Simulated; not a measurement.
# How long does CCSD(T) take for AlBSi2H5F?

AlBSi2H5F has 10 atoms, and is taken here as neutral and with spin multiplicity 1. A run at the CCSD(T)/def2-SVP level (107 basis functions) took 3.9 s, on 2 threads of an Intel Xeon 6975P-C (Granite Rapids). Every run below took under ten seconds.

Neighbour distances include: Si–Si 2.34 Å, Al–Si 2.39 to 2.56 Å, Al–F 1.67 Å, B–Si 1.89 Å. Single points, run with an electronic-structure code. Each run used 2 threads of an Intel Xeon 6975P-C (Granite Rapids).

| Method | Basis | Energy (hartree) | Correlation energy (hartree) | HOMO–LUMO gap (eV) | Dipole (D) | Wall time | Notes |
| --- | --- | --- | --- | --- | --- | --- | --- |
| PBE0 | def2-TZVPD (251 functions) | −948.74366 | – | 4.46 | 1.90 | 6.3 s | also forces |
| MP2 | def2-TZVPP (258 functions) | −947.59735 | −0.68488 | – | – | 4.8 s | 17 frozen orbitals |
| CCSD(T) | def2-SVP (107 functions) | −947.08237 | −0.61379 | – | – | 3.9 s | 17 frozen orbitals |

No ratio to PBE0/def2-TZVPD is drawn for MP2/def2-TZVPP or CCSD(T)/def2-SVP, since the runs differ in settings.

The CCSD(T)/def2-SVP run was launched with `dft run input.yaml --threads 2 --pin off --max-ram 4350MiB --events-out events.jsonl --progress --plain --runs-dir runs`.

Each time is the wall time of a single run on a shared host, where other jobs can slow it. The times of the program are those of a development build of December 2026. Unless noted, its times include a search for a lower state from other starts. The results hold for the settings shown, and need not be converged.
